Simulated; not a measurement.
# How long does CCSD(T) take for C4H7N3S?

C4H7N3S (SMILES CSCc1nc[nH]n1) has 15 atoms, and is taken here as neutral and with spin multiplicity 1. A run at the CCSD(T)/def2-SVP level (151 basis functions) finished in 28 s, on 4 threads of an Intel Xeon Platinum 8259CL (Cascade Lake). Every run below took under a minute.

Neighbour distances include: C–S 1.82 to 1.84 Å, N–N 1.35 Å, C–N 1.32 to 1.37 Å, C–C 1.49 Å. Single points, run with an electronic-structure code. Each run used 4 threads of an Intel Xeon Platinum 8259CL (Cascade Lake).

| Method | Basis | Energy (hartree) | Correlation energy (hartree) | Wall time | Notes |
| --- | --- | --- | --- | --- | --- |
| MP2 | def2-TZVPP (357 functions) | −717.97237 | −1.43600 | 11 s | 12 frozen orbitals |
| CCSD(T) | def2-SVP (151 functions) | −717.29630 | −1.26209 | 28 s | 12 frozen orbitals |

No ratio is drawn from the two times, since the runs differ in settings.

Another geometry was used too. Neighbour distances include: C–S 1.81 to 1.83 Å, N–N 1.34 Å, C–N 1.31 to 1.36 Å, C–C 1.47 Å. Single point, run with an electronic-structure code. Settings: def2-SVP (151 functions); no search from other starts. r²SCAN-D4 took 2.0 s on 4 threads of an Intel Xeon Platinum 8259CL (Cascade Lake). Result: energy −718.50644 hartree.

The CCSD(T)/def2-SVP run was launched with `dft run input.yaml --threads 4 --pin off --max-ram 7830MiB --events-out events.jsonl --progress --plain --runs-dir runs`.

Each time is the wall time of a single run on a host shared with other jobs, which makes it rough. The times of the program are those of a development build of December 2026. Unless noted, its times include a search for a lower state from other starts. The results hold for the settings shown, and need not be converged.
